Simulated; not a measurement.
# Timings for CH2ClMg: PBE, CCSD(T) and more

CH2ClMg has 5 atoms, and is taken here as neutral and with spin multiplicity 2. A run at the CCSD(T)/def2-TZVPP level (133 basis functions) took 16 s, on 2 threads of an AMD EPYC 9R45 (Zen 5). Every run below took under a minute.

Neighbour distances: C–Cl 1.74 Å, Mg–C 2.05 Å, Mg–H 1.70 Å, C–H 1.09 Å. Single points, run with an electronic-structure code. Settings: def2-TZVPP (133 functions); unrestricted. Hardware for each run: 2 threads of an AMD EPYC 9R45 (Zen 5).
- PBE-D4: 0.75 s; energy −699.16877 hartree
- r²SCAN-D4: 1.4 s; energy −699.45373 hartree
- B3LYP-D4: 1.0 s; energy −699.57895 hartree
- PBE0-D4: 0.95 s; energy −699.22850 hartree
- ωB97M-V: 2.9 s; energy −699.47498 hartree
- CCSD(T) (7 frozen orbitals): 16 s; energy −698.69441 hartree, correlation energy −0.59360 hartree

No ratio to PBE-D4 is drawn for the higher levels, because of different settings or searches for a lower state.

The CCSD(T) run was launched with `dft run in.yaml --threads 2 --pin off --events-out ev --progress --plain --max-ram 4352MiB`.

Each time is the wall time of a single run on a host shared with other jobs, which makes it rough. The program was a development build of December 2026, and later builds may differ in speed. Unless noted, its times include a search for a lower state from other starts. The results hold for the settings shown, and need not be converged.
